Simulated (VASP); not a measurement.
# Timings for ZnGaSi: PBE and r²SCAN

The system is a crystal of composition ZnGaSi. A run at the r²SCAN level (6 atoms, 6×6×3 k mesh) took 3.1 min in VASP, with 1 MPI rank on an Intel Xeon Platinum 8259CL (Cascade Lake). Every run below took under five minutes.

Cell: 6 atoms, space group P4/nmm, edges of 3.204, 3.204 and 8.079 Å, angles of 90°, 13.82 Å³ per atom. Single points with forces and stress, run with VASP 6.6.1. Settings: plane waves to 520 eV with PAW (Ga_d, Si, Zn); a 6×6×3 k mesh; no spin polarisation. Each one ran with 1 MPI rank on an Intel Xeon Platinum 8259CL (Cascade Lake).

| Method | Gap (eV) | Pressure (GPa) | Largest force (eV/Å) | Wall time | Notes |
| --- | --- | --- | --- | --- | --- |
| PBE | none | 19.7 | 1.045 | 42 s |  |
| r²SCAN | none | 15.3 | 1.172 | 3.1 min | also fields on a grid |

No cost ratio is given, since the runs differ in settings. The forces show that the atoms are well away from equilibrium. The time of r²SCAN includes a first step with PBE, which took 30 s.

Each step of the r²SCAN run was launched with `mpirun -np 1 vasp_std > vasp.out`.

Times are wall-clock times, each measured once on a host shared with other jobs, which makes it rough. The results hold for the settings shown, and need not be converged.
